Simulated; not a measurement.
# Timings for BGeNH: PBE, CCSDT(Q) and more

BGeNH has 4 atoms, and is taken here as neutral and with spin multiplicity 2. A run at the CCSDT(Q)/cc-pVDZ level (60 basis functions) took 82 s, on 1 thread of an Intel Xeon 6975P-C (Granite Rapids). Every run below took under five minutes.

Neighbour distances: Ge–N 1.70 Å, B–Ge 2.17 Å, N–H 1.02 Å. Single points, run with an electronic-structure code. Hardware for each run: 1 thread of an Intel Xeon 6975P-C (Granite Rapids).

| Method | Basis | Energy (hartree) | Correlation energy (hartree) | Wall time | Notes |
| --- | --- | --- | --- | --- | --- |
| PBE | cc-pVDZ (60 functions) | −2156.56859 | – | 6.5 s | unrestricted |
| r²SCAN | cc-pVDZ (60 functions) | −2156.92228 | – | 14 s | unrestricted |
| HF | cc-pVDZ (60 functions) | −2154.87107 | – | 9.5 s | unrestricted |
| HSE06 | cc-pVDZ (60 functions) | −2156.60989 | – | 6.5 s | unrestricted |
| PBE0 | cc-pVDZ (60 functions) | −2156.61293 | – | 3.6 s | unrestricted |
| ωB97M-V | cc-pVDZ (60 functions) | −2156.82774 | – | 13 s | unrestricted |
| B2PLYP | cc-pVDZ (60 functions) | −2156.48045 | – | 9.0 s | 16 frozen orbitals; unrestricted |
| MP2 | cc-pVDZ (60 functions) | −2172.33197 | −0.34049 | 4.8 s | 11 frozen orbitals; restricted open-shell; scalar-relativistic; also forces |
| RPA@PBE | cc-pVDZ (60 functions) | −2155.34885 | −0.54757 | 9.5 s | 16 frozen orbitals; unrestricted |
| MRCISD+Q(3,6) | STO-3G (29 functions) | −2130.36623 | – | 1.0 s | frozen core; restricted open-shell; no search from other starts |
| CCSD(T) | cc-pVDZ (60 functions) | −2155.21055 | −0.36993 | 24 s | 16 frozen orbitals; restricted open-shell |
| CCSDT(Q) | cc-pVDZ (60 functions) | −2155.21473 | −0.37410 | 82 s | 16 frozen orbitals; restricted open-shell |

No ratio to PBE/cc-pVDZ is drawn for the higher levels, because of different settings or searches for a lower state. ⟨S²⟩ of the unrestricted determinant reaches 1.79, against 0.75 for a pure spin state. CCSDT(Q)/cc-pVDZ lies 4.18 millihartree below CCSD(T)/cc-pVDZ. The T1 diagnostic reaches 0.048, so coupled cluster is less dependable here than usual.

The CCSDT(Q)/cc-pVDZ run was launched with `dft run in.yaml --threads 1 --pin off --events-out ev --progress --plain --max-ram 2393MiB`.

Each time is the wall time of a single run on a shared host, where other jobs can slow it. The program was a development build of December 2026, and later builds may differ in speed. Unless noted, its times include a search for a lower state from other starts. Results belong to these settings; their convergence is not shown here.
